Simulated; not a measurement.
# How long does CCSDTQ take for GaGeH2?

GaGeH2 has 4 atoms, and is taken here with a charge of +1 and with spin multiplicity 3, which need not be its ground state. A run at the CCSDTQ/cc-pVDZ level (64 basis functions) finished in 21 s, on one NVIDIA H100 GPU and 2 threads of an AMD EPYC 7R13 (Zen 3). Every run below took under a minute.

Neighbour distances: Ga–Ge 2.38 Å, Ge–H 1.54 Å. Single points, run with an electronic-structure code. Settings: cc-pVDZ (64 functions); unrestricted.

| Method | Energy (hartree) | Correlation energy (hartree) | Wall time | Hardware | Notes |
| --- | --- | --- | --- | --- | --- |
| PBE | −4002.05026 | – | 3.4 s | 1 thread, AMD EPYC 7R13 (Zen 3) |  |
| r²SCAN | −4002.63191 | – | 4.5 s | 1 thread, AMD EPYC 7R13 (Zen 3) |  |
| HF | −3999.42536 | – | 2.1 s | 1 thread, AMD EPYC 7R13 (Zen 3) |  |
| B3LYP | −4002.75741 | – | 2.8 s | 1 thread, AMD EPYC 7R13 (Zen 3) |  |
| PBE0 | −4002.14393 | – | 2.8 s | 1 thread, AMD EPYC 7R13 (Zen 3) |  |
| ωB97M-V | −4002.43141 | – | 11 s | 1 thread, AMD EPYC 7R13 (Zen 3) |  |
| B2PLYP | −4001.82213 | – | 2.9 s | 1 thread, AMD EPYC 7R13 (Zen 3) | 28 frozen orbitals |
| RPA@PBE | −3999.62428 | −0.23935 | 5.0 s | 1 thread, AMD EPYC 7R13 (Zen 3) | 28 frozen orbitals |
| CCSD(T) | −3999.56147 | −0.13611 | 5.5 s | 1 thread, AMD EPYC 7R13 (Zen 3) | 28 frozen orbitals |
| CCSDT(Q) | −3999.56276 | −0.13739 | 15 s | 1 thread, AMD EPYC 7R13 (Zen 3) | 28 frozen orbitals |
| CCSDTQ | −3999.56278 | −0.13742 | 21 s | 1 × NVIDIA H100 + 2 threads, AMD EPYC 7R13 (Zen 3) | 28 frozen orbitals |

No ratio to PBE is drawn for the higher levels, because of different hardware or searches for a lower state. CCSDTQ lies 1.31 millihartree below CCSD(T).

The CCSDTQ run was launched with `dft run in.yaml --threads 2 --pin off --events-out ev --progress --plain --max-ram 16896MiB --backend cuda --devices 0, --max-vram 18GiB`.

Each time is the wall time of a single run on a shared host, where other jobs can slow it. Other jobs may have used the GPU too. The times of the program are those of a development build of December 2026. Unless noted, its times include a search for a lower state from other starts. Results belong to these settings; their convergence is not shown here.
